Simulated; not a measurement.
# AlBNH3 at 2 levels of theory: results, times and hardware

AlBNH3 (SMILES [BH2-]1[NH][Al+]1) has 6 atoms, and is taken here as neutral and with spin multiplicity 1. A run at the CCSD(T)/def2-TZVPP level (146 basis functions) needed 39 s, on 1 thread of an AMD EPYC (Zen 3). Every run below took under a minute.

Neighbour distances include: Al–N 1.87 Å, Al–B 2.46 Å, B–N 1.39 Å, N–H 1.02 Å. Single points, run with an electronic-structure code. Each one ran with 1 thread of an AMD EPYC (Zen 3).
- PBE0 (def2-TZVPD, 144 functions; also forces): 8.8 s; energy −323.69086 hartree, HOMO–LUMO gap 5.26 eV, dipole 1.29 D
- CCSD(T) (def2-TZVPP, 146 functions; 7 frozen orbitals): 39 s; energy −323.29613 hartree, correlation energy −0.42031 hartree

No cost ratio is given, since the runs differ in settings.

The CCSD(T)/def2-TZVPP run was launched with `dft run input.yaml --threads 1 --pin off --max-ram 2610MiB --events-out events.jsonl --progress --plain --runs-dir runs`.

Times are wall-clock times, each measured once on a host shared with other jobs, which makes it rough. The times of the program are those of a development build of December 2026. Unless noted, its times include a search for a lower state from other starts. The results hold for the settings shown, and need not be converged.
